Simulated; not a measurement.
How long does CCSD(T) take for CH6SSeSi?

CH6SSeSi (SMILES C[Se][SiH2]S) has 10 atoms, and is taken here as neutral and with spin multiplicity 1. A run at the CCSD(T)/def2-TZVPP level (247 basis functions) took 2.9 min, on 4 threads of an Arm Neoverse V1. Every run below took under five minutes.

Neighbour distances include: Si–Se 2.26 Å, C–Se 1.96 Å, Si–S 2.14 Å, S–H 1.34 Å. Single points, run with an electronic-structure code. Hardware for each run: 4 threads of an Arm Neoverse V1.

Method     Basis                       Energy (hartree)  Correlation energy (hartree)  HOMO–LUMO gap (eV)  Dipole (D)  Wall time  Notes
PBE-D4     def2-TZVPP (247 functions)  −3130.31203       –                             4.45                0.88        3.1 s      also forces
r²SCAN-D4  def2-TZVPP (247 functions)  −3130.95916       –                             4.97                0.90        6.5 s      also forces
B3LYP-D4   def2-TZVPP (247 functions)  −3131.14095       –                             5.99                0.82        6.5 s      also forces
PBE0-D4    def2-TZVPP (247 functions)  −3130.46003       –                             6.44                –           4.3 s
ωB97X-V    def2-TZVPP (247 functions)  −3130.70912       –                             10.78               –           11 s
B2PLYP     def2-TZVPP (247 functions)  −3130.37741       –                             –                   –           7.0 s      20 frozen orbitals
MP2        def2-QZVPP (466 functions)  −3128.93026       −1.09703                      –                   –           25 s       20 frozen orbitals
CCSD(T)    def2-TZVPP (247 functions)  −3128.60317       −0.83936                      –                   –           2.9 min    20 frozen orbitals

With matching settings and hardware, r²SCAN-D4/def2-TZVPP took about 2.1 times as long as PBE-D4/def2-TZVPP, and B3LYP-D4/def2-TZVPP about 2.1 times. No ratio to PBE-D4/def2-TZVPP is drawn for the other higher levels, since the runs differ in settings.

The CCSD(T)/def2-TZVPP run was launched with:
    dft run in.yaml --threads 4 --pin off --events-out ev --progress --plain --max-ram 10444MiB

Each time is the wall time of a single run on a host shared with other jobs, which makes it rough. The times of the program are those of a development build of December 2026. Unless noted, its times include a search for a lower state from other starts. The results hold for the settings shown, and need not be converged.
